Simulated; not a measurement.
# CH3CuO2: results and run times by method

CH3CuO2 (SMILES OC=[O+][CuH-]) has 7 atoms, and is taken here as neutral and with spin multiplicity 1. A run at the CCSD(T)/def2-TZVP level (156 basis functions) needed 2.4 min, on 2 threads of an Arm Neoverse N1.

Neighbour distances include: Cu–O 1.97 Å, C–O 1.22 to 1.30 Å, Cu–H 1.49 Å, O–H 0.99 Å. Single points, run with an electronic-structure code. Hardware for each run: 2 threads of an Arm Neoverse N1.

| Method | Basis | Energy (hartree) | Correlation energy (hartree) | HOMO–LUMO gap (eV) | Dipole (D) | Wall time | Notes |
| --- | --- | --- | --- | --- | --- | --- | --- |
| PBE0 | def2-TZVPD (192 functions) | −1830.51592 | – | 4.78 | 4.64 | 11 s | also forces |
| CCSD(T) | def2-TZVP (156 functions) | −1829.62727 | −1.28888 | – | – | 2.4 min | 8 frozen orbitals |

No cost ratio is given, since the runs differ in settings.

Another geometry was used too. Neighbour distances include: Cu–O 1.83 Å, C–O 1.23 to 1.32 Å, Cu–H 1.44 Å, O–H 0.97 Å. Single point, computed with an electronic-structure code. Settings: def2-SVP (88 functions); no search from other starts. r²SCAN-D4 took 2.9 s on 2 threads of an Arm Neoverse N1. Result: energy −1830.37765 hartree.

The CCSD(T)/def2-TZVP run was launched with `dft run input.yaml --threads 2 --pin off --max-ram 4350MiB --events-out events.jsonl --progress --plain --runs-dir runs`.

Times are wall-clock times, each measured once on a host shared with other jobs, which makes it rough. The times of the program are those of a development build of December 2026. Unless noted, its times include a search for a lower state from other starts. Results belong to these settings; their convergence is not shown here.
